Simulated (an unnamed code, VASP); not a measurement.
Timings for TaCuP2: r²SCAN

The system is a crystal of composition TaCuP2. A relaxation of cell and atoms at the r²SCAN+rVV10 level (8 atoms, 6×6×6 k mesh) needed 98 min in VASP, with 1 MPI rank on an Intel Xeon (Emerald Rapids).

Starting cell: 8 atoms, space group I4/mcm, edges of 5.238 Å, angles of 111.1°, 111.1° and 106.3°, 13.80 Å³ per atom. Relaxation of cell and atoms, run with VASP 6.6.1. Settings: plane waves to 660 eV with PAW (Cu, P, Ta_pv); a 6×6×6 k mesh; no spin polarisation. r²SCAN+rVV10 took 98 min with 1 MPI rank on an Intel Xeon (Emerald Rapids). Result: relaxed volume 14.14 Å³/atom, no gap.

The time of r²SCAN+rVV10 includes a first relaxation with PBE, which took 22 min.

Starting cell: 8 atoms, space group I4/mcm, edges of 6.446 Å, angles of 104.8°, 104.8° and 119.2°, 25.21 Å³ per atom. Relaxation of cell and atoms, run with the unnamed code. Settings: plane waves to 420 eV with PAW; a 4×4×4 k mesh; no spin polarisation; PBEsol. Result: relaxed volume 13.80 Å³/atom, no gap.

Each step of the r²SCAN+rVV10 run was launched with:
    mpirun -np 1 vasp_std > vasp.out

Times are wall-clock times, each measured once on a shared host, where other jobs can slow it. The unnamed code was a development build of December 2026. The results hold for the settings shown, and need not be converged.
